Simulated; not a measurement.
# What HF and r²SCAN cost for CH6AlClSi

CH6AlClSi (SMILES C[SiH+][AlH2-][Cl]) has 10 atoms, and is taken here as neutral and with spin multiplicity 1. A run at the r²SCAN-D4/def2-SVP level (98 basis functions) finished in 5.4 s, on 2 threads of an AMD EPYC (Zen 3). Every run below took under ten seconds.

Neighbour distances include: Al–Cl 2.05 Å, Al–Si 2.53 Å, Si–C 1.91 Å, Si–H 1.49 Å. Single points, computed with an electronic-structure code. Hardware for each run: 2 threads of an AMD EPYC (Zen 3).
- r²SCAN-D4 (def2-SVP, 98 functions; no search from other starts): 5.4 s; energy −1033.38245 hartree
- HF (STO-3G, 38 functions): 1.1 s; energy −1020.13173 hartree

No ratio is drawn from the two times, since the runs differ in settings.

The r²SCAN-D4/def2-SVP run was launched with `dft run input.yaml --threads 2 --pin off --max-ram 4350MiB --events-out events.jsonl --progress --plain --runs-dir runs`.

Times are wall-clock times, each measured once on a host shared with other jobs, which makes it rough. The times of the program are those of a development build of December 2026. Unless noted, its times include a search for a lower state from other starts. The results hold for the settings shown, and need not be converged.
